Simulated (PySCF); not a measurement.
# C4H6OSi: results and run times by method

C4H6OSi (SMILES O=C1C=CC[SiH2]1) has 12 atoms, and is taken here as neutral and with spin multiplicity 1. An NMR calculation at the B3LYP/pcSseg-1 level (139 basis functions) took 9.7 s in PySCF, on 1 thread of an Arm Neoverse V1. Every run below took under a minute.

Neighbour distances include: Si–C 1.90 to 1.95 Å, C–O 1.21 Å, C–C 1.35 to 1.51 Å, Si–H 1.49 Å. NMR calculations, computed with PySCF 2.14.0 (with in-house routines). Settings: pcSseg-1 (139 functions); density fitting. Hardware for each run: 1 thread of an Arm Neoverse V1.

| Method | Mean C shielding (ppm) | Mean H shielding (ppm) | HOMO–LUMO gap (eV) | Wall time |
| --- | --- | --- | --- | --- |
| LDA | 33.1 | 26.33 | 2.31 | 14 s |
| PBE | 39.1 | 26.82 | 2.39 | 17 s |
| B3LYP | 37.2 | 27.12 | 4.39 | 9.7 s |
| PBE0 | 43.0 | 26.91 | 4.83 | 9.7 s |
| ωB97X-D | 43.0 | 27.07 | 8.50 | 13 s |

On like hardware and at like settings, PBE0 took about 0.56 times as long as PBE. A ratio under one can come from fewer iterations or a quieter host.

Times are wall-clock times, each measured once on a host shared with other jobs, which makes it rough. Results belong to these settings; their convergence is not shown here.
